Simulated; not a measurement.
What PBE and CCSD(T) cost for C3H6OSe

C3H6OSe (SMILES COC=C[SeH]) has 11 atoms, and is taken here as neutral and with spin multiplicity 1. A run at the CCSD(T)/def2-TZVPP level (256 basis functions) finished in 2.6 min, on 4 threads of an Intel Xeon Platinum 8488C (Sapphire Rapids). Every run below took under five minutes.

Neighbour distances include: C–Se 1.89 Å, C–O 1.35 to 1.41 Å, C–C 1.33 Å, Se–H 1.47 Å. Single points, run with an electronic-structure code. Each one ran with 4 threads of an Intel Xeon Platinum 8488C (Sapphire Rapids).

Method     Basis                       Energy (hartree)  Correlation energy (hartree)  HOMO–LUMO gap (eV)  Dipole (D)  Wall time  Notes
PBE-D4     def2-TZVPP (256 functions)  −2594.14955       –                             4.14                2.08        2.2 s      also forces
r²SCAN-D4  def2-TZVPP (256 functions)  −2594.62059       –                             4.63                2.19        3.5 s      also forces
B3LYP-D4   def2-TZVPP (256 functions)  −2594.79533       –                             5.65                2.20        3.8 s      also forces
PBE0-D4    def2-TZVPP (256 functions)  −2594.23711       –                             6.13                –           2.4 s
ωB97X-V    def2-TZVPP (256 functions)  −2594.45737       –                             10.45               –           5.5 s
B2PLYP     def2-TZVPP (256 functions)  −2594.20222       –                             –                   –           4.8 s      13 frozen orbitals
MP2        def2-QZVPP (497 functions)  −2593.25046       −1.36000                      –                   –           22 s       13 frozen orbitals
CCSD(T)    def2-TZVPP (256 functions)  −2592.91696       −1.08296                      –                   –           2.6 min    13 frozen orbitals

At the same numerical settings on the same kind of machine, r²SCAN-D4/def2-TZVPP took about 1.6 times as long as PBE-D4/def2-TZVPP, and B3LYP-D4/def2-TZVPP about 1.7 times. No ratio to PBE-D4/def2-TZVPP is drawn for the other higher levels, since the runs differ in settings.

The CCSD(T)/def2-TZVPP run was launched with:
    dft run in.yaml --threads 4 --pin off --events-out ev --progress --plain --max-ram 10444MiB

Times are wall-clock times, each measured once on a host shared with other jobs, which makes it rough. The program was a development build of December 2026, and later builds may differ in speed. Unless noted, its times include a search for a lower state from other starts. The results hold for the settings shown, and need not be converged.
